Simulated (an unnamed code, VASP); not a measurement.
# TiMn: PBE and r²SCAN

The system is a crystal of composition TiMn. A relaxation of cell and atoms at the r²SCAN level (2 atoms, 14×14×14 k mesh) took 5.6 min in the unnamed code, on 1 thread of an Intel Xeon Platinum 8259CL (Cascade Lake).

Starting cell: 2 atoms, space group Pm-3m, edges of 3.096 Å, angles of 90°, 14.83 Å³ per atom. Relaxation of cell and atoms, run with the unnamed code. Further output: populations. Settings: plane waves to 500 eV with PAW; a 14×14×14 k mesh; spin-polarised. r²SCAN took 5.6 min on 1 thread of an Intel Xeon Platinum 8259CL (Cascade Lake). Result: relaxed volume 13.85 Å³/atom, no gap, net moment 0.91 μB.

Starting cell: 2 atoms, space group Pm-3m, edges of 3.137 Å, angles of 90°, 15.43 Å³ per atom. Relaxation of cell and atoms, run with VASP 6.6.1. Further output: populations. Settings: plane waves to 500 eV with PAW (Mn_pv, Ti_sv); a 6×6×6 k mesh; spin-polarised; PBE. Result: relaxed volume 13.19 Å³/atom, no gap.

The r²SCAN run was launched with `dft run input.yaml --threads 1 --pin off --max-ram 2560MiB --backend cpu --events-out ev --progress --plain --runs-dir out`.

Each time is the wall time of a single run on a shared host, where other jobs can slow it. The unnamed code was a development build of December 2026, and later builds may differ in speed. With spin, its times can include a search for a lower state. Some runs may not have reached the lowest state. The results hold for the settings shown, and need not be converged.
